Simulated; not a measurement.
# W18NS34 at 3 levels of theory: results, times and hardware

The system is a supercell of composition W18NS34 with a charge of −1 per cell. A run at the HSE06 level (53 atoms, 1×1×1 shifted k mesh) needed 90 s, on one NVIDIA H100 GPU and 2 threads of an AMD EPYC 7R13 (Zen 3), building on an earlier run.

Cell: 53 atoms, edges of 9.381, 9.381 and 12.165 Å, angles of 90°, 90° and 120°, 17.49 Å³ per atom. Single points with forces, run with an electronic-structure code. Settings: a 1×1×1 shifted k mesh; spin-polarised; total moment held. Each run used one NVIDIA H100 GPU and 2 threads of an AMD EPYC 7R13 (Zen 3).
- PBE (plane waves to 550 eV with PAW (an earlier set)): 12 s; gap 0.08 eV, largest force 0.023 eV/Å, net moment 2.00 μB
- r²SCAN (plane waves to 500 eV with PAW (an earlier set)): 14 s; gap 0.33 eV, largest force 0.301 eV/Å, net moment 2.00 μB
- HSE06 (plane waves to 420 eV with PAW (an earlier set); started from an earlier run; also populations, field gradients and analysis of states): 90 s; gap 0.87 eV, largest force 0.544 eV/Å, net moment 2.00 μB

No ratio to PBE is drawn for r²SCAN or HSE06, since the runs differ in settings. At one k point in this cell, the results of HSE06 may be off.

Times are wall-clock times, each measured once on a host shared with other jobs, which makes it rough. Other jobs may have used the GPU too. The program was a development build of December 2026, and later builds may differ in speed. With spin, its times can include a search for a lower state. Gaps lie between the cell's highest filled and lowest empty level on the k mesh. The 1×1×1 mesh is coarse, and a denser one would cost more. Results belong to these settings; their convergence is not shown here.
